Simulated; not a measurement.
# Timings for C2H3Te: PBE, CCSD(T) and more

C2H3Te (SMILES [CH-]1C[Te]1) has 6 atoms, and is taken here with a charge of −1 and with spin multiplicity 1. A run at the CCSD(T)/def2-TZVPPD level (184 basis functions) finished in 95 s, on 2 threads of an Arm Neoverse V1.

Neighbour distances: C–Te 2.24 to 2.30 Å, C–C 1.43 Å, C–H 1.09 to 1.10 Å. Single points, computed with an electronic-structure code. Settings: def2-TZVPPD (184 functions); core potential. Each one ran with 2 threads of an Arm Neoverse V1.
- PBE-D4: 2.4 s; energy −345.91928 hartree
- r²SCAN-D4: 5.5 s; energy −346.08144 hartree
- B3LYP-D4: 3.6 s; energy −346.12795 hartree
- PBE0-D4: 3.1 s; energy −345.94159 hartree, HOMO–LUMO gap 3.15 eV
- ωB97M-V: 13 s; energy −345.95640 hartree
- CCSD(T) (6 frozen orbitals): 95 s; energy −345.27338 hartree, correlation energy −0.83296 hartree

On like hardware and at like settings, r²SCAN-D4 took about 2.3 times as long as PBE-D4, ωB97M-V about 5.3 times and CCSD(T) about 40 times.

The CCSD(T) run was launched with `dft run in.yaml --threads 2 --pin off --events-out ev --progress --plain --max-ram 4352MiB`.

Times are wall-clock times, each measured once on a shared host, where other jobs can slow it. The times of the program are those of a development build of December 2026. Unless noted, its times include a search for a lower state from other starts. Results belong to these settings; their convergence is not shown here.
